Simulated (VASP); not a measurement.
How long does HSE06 take for SnSi7?

The system is a periodic cell of composition SnSi7. A run at the HSE06 level (64 atoms, 1×1×1 k mesh) finished in 6.4 min in VASP, on one NVIDIA H100 GPU and 4 MPI ranks on an AMD EPYC 7R13 (Zen 3).

Cell: 64 atoms, space group P1, edges of 11.143 Å, angles of 90°, 21.62 Å³ per atom. Single points with forces and stress, computed with VASP 6.6.1. Settings: no spin polarisation.

Method  Basis                   k mesh         Gap (eV)  Pressure (GPa)  Largest force (eV/Å)  Wall time  Hardware                                              Notes
PBEsol  PAW (Si, Sn_d), 520 eV  1×1×1 shifted  1.31      0.0             0.040                 8.1 min    1 MPI rank, Intel Xeon (Emerald Rapids)
r²SCAN  PAW (Si, Sn_d), 550 eV  1×1×1          0.60      0.8             0.064                 27 min     1 MPI rank, Intel Xeon
HSE06   PAW (Si, Sn_d), 400 eV  1×1×1          1.01      0.3             0.070                 6.4 min    1 × NVIDIA H100 + 4 MPI ranks, AMD EPYC 7R13 (Zen 3)  PRECFOCK = Fast

No ratio to PBEsol is drawn for r²SCAN or HSE06, since the runs differ in hardware and settings. The times of r²SCAN and HSE06 include a first step with PBE, which took 6.7 min and 93 s. A busy host probably lengthened the run of HSE06.

Each step of the HSE06 run was launched with:
    mpirun -np 4 vasp_gam > vasp.out

Each time is the wall time of a single run on a shared host, where other jobs can slow it. Other jobs may have used the GPU too. Gaps are read on the k mesh, which can miss the band edges. Results belong to these settings; their convergence is not shown here.
